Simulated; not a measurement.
Timings for C2H5ClGeO: LDA, CCSD(T) and more

C2H5ClGeO (SMILES O=C[CH](Cl)[GeH3]) has 10 atoms, and is taken here as neutral and with spin multiplicity 1. A run at the CCSD(T)/def2-TZVPP level (253 basis functions) finished in 4.8 min, on 4 threads of an Arm Neoverse V2. Every run below took under five minutes.

Neighbour distances include: Ge–C 2.00 Å, C–Cl 1.76 Å, C–O 1.20 Å, C–C 1.49 Å. Single points, run with an electronic-structure code. Hardware for each run: 4 threads of an Arm Neoverse V2.

Method     Basis                       Energy (hartree)  Correlation energy (hartree)  HOMO–LUMO gap (eV)  Dipole (D)  Wall time  Notes
LDA        def2-TZVPP (253 functions)  −2685.77779       –                             3.83                –           1.6 s
revPBE-D4  def2-TZVPP (253 functions)  −2691.43400       –                             3.98                –           2.7 s
B97M-V     def2-TZVPP (253 functions)  −2691.17247       –                             4.73                –           13 s
r²SCAN-D4  def2-TZVPP (253 functions)  −2691.57665       –                             4.47                3.49        7.5 s      also forces
BHLYP-D4   def2-TZVPP (253 functions)  −2691.59736       –                             9.23                –           4.8 s
HSE06-D4   def2-TZVPP (253 functions)  −2691.09967       –                             5.82                –           4.8 s
PBE0-D4    def2-TZVPP (253 functions)  −2691.11538       –                             6.61                –           4.4 s
B2PLYP     def2-TZVPP (253 functions)  −2691.07848       –                             –                   –           8.5 s      17 frozen orbitals
MP2        def2-QZVPP (480 functions)  −2689.81718       −1.33126                      –                   –           34 s       17 frozen orbitals
RPA@PBE    def2-TZVPP (253 functions)  −2689.96188       −1.61453                      –                   –           8.0 s      17 frozen orbitals
CCSD(T)    def2-TZVPP (253 functions)  −2689.51313       −1.08899                      –                   –           4.8 min    17 frozen orbitals

On like hardware and at like settings, B2PLYP/def2-TZVPP took about 5.3 times as long as LDA/def2-TZVPP, RPA@PBE/def2-TZVPP about 5.0 times and CCSD(T)/def2-TZVPP about 180 times. No ratio to LDA/def2-TZVPP is drawn for r²SCAN-D4/def2-TZVPP or MP2/def2-QZVPP, since the runs differ in settings.

The CCSD(T)/def2-TZVPP run was launched with:
    dft run in.yaml --threads 4 --pin off --events-out ev --progress --plain --max-ram 10444MiB

Each time is the wall time of a single run on a host shared with other jobs, which makes it rough. The times of the program are those of a development build of December 2026. Unless noted, its times include a search for a lower state from other starts. The results hold for the settings shown, and need not be converged.
